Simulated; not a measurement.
What PBE and r²SCAN cost for FeGaAs2

The system is a crystal of composition FeGaAs2. A relaxation of cell and atoms at the r²SCAN level (4 atoms, 6×6×4 k mesh) needed 8.4 min, on 1 thread of an Intel Xeon at 2.5 GHz (Skylake/Cascade Lake). Every run below took under ten minutes.

Starting cell: 4 atoms, space group P-4m2, edges of 4.098, 4.098 and 5.843 Å, angles of 90°, 24.53 Å³ per atom. Relaxation of cell and atoms, run with an electronic-structure code. Further output: populations. Settings: plane waves to 500 eV with PAW; a 6×6×4 k mesh; spin-polarised. r²SCAN took 8.4 min on 1 thread of an Intel Xeon at 2.5 GHz (Skylake/Cascade Lake). Result: relaxed volume 22.38 Å³/atom, no gap, net moment 3.97 μB.

Starting cell: 4 atoms, space group P-4m2, edges of 3.957, 3.957 and 5.533 Å, angles of 90°, 21.65 Å³ per atom. Relaxation of cell and atoms, computed with an electronic-structure code. Further output: populations. Settings: plane waves to 420 eV with PAW; a 10×10×8 k mesh; spin-polarised. PBE took 3.2 min on 1 thread of an Intel Xeon 6975P-C (Granite Rapids). Result: relaxed volume 21.93 Å³/atom, no gap, net moment 2.60 μB.

The r²SCAN run was launched with:
    dft run input.yaml --threads 1 --pin off --max-ram 2560MiB --backend cpu --events-out ev --progress --plain --runs-dir out

Times are wall-clock times, each measured once on a shared host, where other jobs can slow it. The times of the program are those of a development build of December 2026. With spin, its times can include a search for a lower state. Some runs may not have reached the lowest state. Results belong to these settings; their convergence is not shown here.
